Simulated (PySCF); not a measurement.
# What mPW1PW91 and PBE0 cost for C6H7FP2S

C6H7FP2S (SMILES CSc1pc(F)pcc1C) has 17 atoms, and is taken here as neutral and with spin multiplicity 1. An NMR calculation at the PBE0/pcSseg-1 level (226 basis functions) took 22 s in PySCF, on 1 thread of an AMD EPYC 9R45 (Zen 5).

Neighbour distances include: C–S 1.76 to 1.80 Å, C–P 1.74 to 1.76 Å, C–F 1.34 Å, C–C 1.39 to 1.51 Å. NMR calculations, run with PySCF 2.14.0 (with in-house routines). Settings: pcSseg-1 (226 functions); density fitting. Hardware for each run: 1 thread of an AMD EPYC 9R45 (Zen 5).

| Method | Mean C shielding (ppm) | Mean H shielding (ppm) | HOMO–LUMO gap (eV) | Wall time | Notes |
| --- | --- | --- | --- | --- | --- |
| PBE0 | 52.4 | 27.70 | 4.35 | 22 s | continuum solvent, chloroform |
| mPW1PW91 | 51.8 | 27.90 | 4.38 | 22 s |  |

No cost ratio is given, since the runs differ in settings.

Each time is the wall time of a single run on a shared host, where other jobs can slow it. The results hold for the settings shown, and need not be converged.
